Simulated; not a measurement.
What PBE and CCSD(T) cost for C2H7BFN

C2H7BFN (SMILES BCC(N)F) has 12 atoms, and is taken here as neutral and with spin multiplicity 1. A run at the CCSD(T)/def2-TZVPP level (253 basis functions) needed 2.8 min, on 4 threads of an Arm Neoverse V1. Every run below took under five minutes.

Neighbour distances include: C–F 1.42 Å, C–N 1.41 Å, C–C 1.51 Å, B–C 1.55 Å. Single points, computed with an electronic-structure code. Each one ran with 4 threads of an Arm Neoverse V1.

Method     Basis                       Energy (hartree)  Correlation energy (hartree)  HOMO–LUMO gap (eV)  Dipole (D)  Wall time  Notes
PBE-D4     def2-TZVPP (253 functions)  −259.64411        –                             3.91                1.56        2.4 s      also forces
r²SCAN-D4  def2-TZVPP (253 functions)  −259.81771        –                             4.67                1.55        4.4 s      also forces
B3LYP-D4   def2-TZVPP (253 functions)  −259.98158        –                             6.01                1.52        4.0 s      also forces
PBE0-D4    def2-TZVPP (253 functions)  −259.66864        –                             6.51                –           2.5 s
ωB97X-V    def2-TZVPP (253 functions)  −259.88103        –                             11.25               –           7.0 s
B2PLYP     def2-TZVPP (253 functions)  −259.75752        –                             –                   –           4.8 s      5 frozen orbitals
MP2        def2-QZVPP (495 functions)  −259.46182        −0.97422                      –                   –           23 s       5 frozen orbitals
CCSD(T)    def2-TZVPP (253 functions)  −259.45643        −0.98073                      –                   –           2.8 min    5 frozen orbitals

At the same numerical settings on the same kind of machine, r²SCAN-D4/def2-TZVPP took about 1.9 times as long as PBE-D4/def2-TZVPP, and B3LYP-D4/def2-TZVPP about 1.7 times. No ratio to PBE-D4/def2-TZVPP is drawn for the other higher levels, since the runs differ in settings.

The CCSD(T)/def2-TZVPP run was launched with:
    dft run in.yaml --threads 4 --pin off --events-out ev --progress --plain --max-ram 10444MiB

Each time is the wall time of a single run on a shared host, where other jobs can slow it. The times of the program are those of a development build of December 2026. Unless noted, its times include a search for a lower state from other starts. Results belong to these settings; their convergence is not shown here.
